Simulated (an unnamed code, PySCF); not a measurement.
# How long does CCSD(T) take for Si2NH3Cl2F2?

Si2NH3Cl2F2 (SMILES F[SiH](Cl)N[SiH](F)Cl) has 10 atoms, and is taken here as neutral and with spin multiplicity 1. A run at the CCSD(T)/def2-SVP level (129 basis functions) needed 60 s in the unnamed code, on 2 threads of an AMD EPYC (Zen 3).

Neighbour distances include: Si–Cl 2.06 Å, Si–F 1.62 Å, Si–N 1.72 to 1.73 Å, Si–H 1.47 Å. Single points, computed with the unnamed code. Each run used 2 threads of an AMD EPYC (Zen 3).

| Method | Basis | Energy (hartree) | Correlation energy (hartree) | Wall time | Notes |
| --- | --- | --- | --- | --- | --- |
| MP2 | def2-TZVPP (303 functions) | −1753.74356 | −1.31215 | 30 s | 23 frozen orbitals |
| CCSD(T) | def2-SVP (129 functions) | −1752.61761 | −1.05105 | 60 s | 23 frozen orbitals |

No ratio is drawn from the two times, since the runs differ in settings.

Another geometry was used too. Neighbour distances include: Si–Cl 1.99 Å, Si–F 1.61 Å, Si–N 1.72 Å, Si–H 1.45 Å. NMR calculation, computed with PySCF 2.14.0 (with in-house routines). Settings: pcSseg-1 (162 functions); density fitting; continuum solvent, dichloromethane; CAM-B3LYP. Result: mean H shielding 27.41 ppm, HOMO–LUMO gap 11.49 eV.

Neighbour distances include: Si–Cl 1.99 Å, Si–F 1.61 Å, Si–N 1.72 Å, Si–H 1.45 Å. Single point, computed with the unnamed code. Settings: def2-SVP (129 functions); no search from other starts. r²SCAN-D4 took 4.5 s on 2 threads of an AMD EPYC (Zen 3). Result: energy −1755.02541 hartree.

The CCSD(T)/def2-SVP run was launched with `dft run input.yaml --threads 2 --pin off --max-ram 4350MiB --events-out events.jsonl --progress --plain --runs-dir runs`.

Times are wall-clock times, each measured once on a host shared with other jobs, which makes it rough. The unnamed code was a development build of December 2026, and later builds may differ in speed. Unless noted, its times include a search for a lower state from other starts. The results hold for the settings shown, and need not be converged.
